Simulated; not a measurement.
# Li3SbS3 at 2 levels of theory: results, times and hardware

The system is a crystal of composition Li3SbS3. A relaxation of cell and atoms at the r²SCAN+rVV10 level (7 atoms, 4×6×4 k mesh) took 50 s, on 4 threads of an Intel Xeon 6975P-C (Granite Rapids). Every run below took under five minutes.

Starting cell: 7 atoms, space group Pm, edges of 6.350, 3.690 and 6.730 Å, angles of 90°, 123.1° and 90°, 18.88 Å³ per atom. Relaxation of cell and atoms, run with an electronic-structure code. Further output: fields on a grid. Settings: plane waves to 500 eV with PAW; a 4×6×4 k mesh; no spin polarisation. r²SCAN+rVV10 took 50 s on 4 threads of an Intel Xeon 6975P-C (Granite Rapids). Result: relaxed volume 19.16 Å³/atom, gap 1.64 eV.

Starting cell: 7 atoms, space group P1, edges of 6.430, 3.692 and 6.796 Å, angles of 90.1°, 123.4° and 89°, 19.25 Å³ per atom. Relaxation of cell and atoms, run with an electronic-structure code. Settings: plane waves to 420 eV with PAW; a 4×6×4 k mesh; no spin polarisation. PBEsol took 83 s on 4 threads of an Intel Xeon 6975P-C (Granite Rapids). Result: relaxed volume 19.22 Å³/atom, gap 2.32 eV.

The r²SCAN+rVV10 run was launched with `dft run input.yaml --threads 4 --pin off --max-ram 4608MiB --backend cpu --events-out ev --progress --plain --runs-dir out`.

Times are wall-clock times, each measured once on a shared host, where other jobs can slow it. The times of the program are those of a development build of December 2026. Gaps are read on the k mesh, which can miss the band edges. Results belong to these settings; their convergence is not shown here.
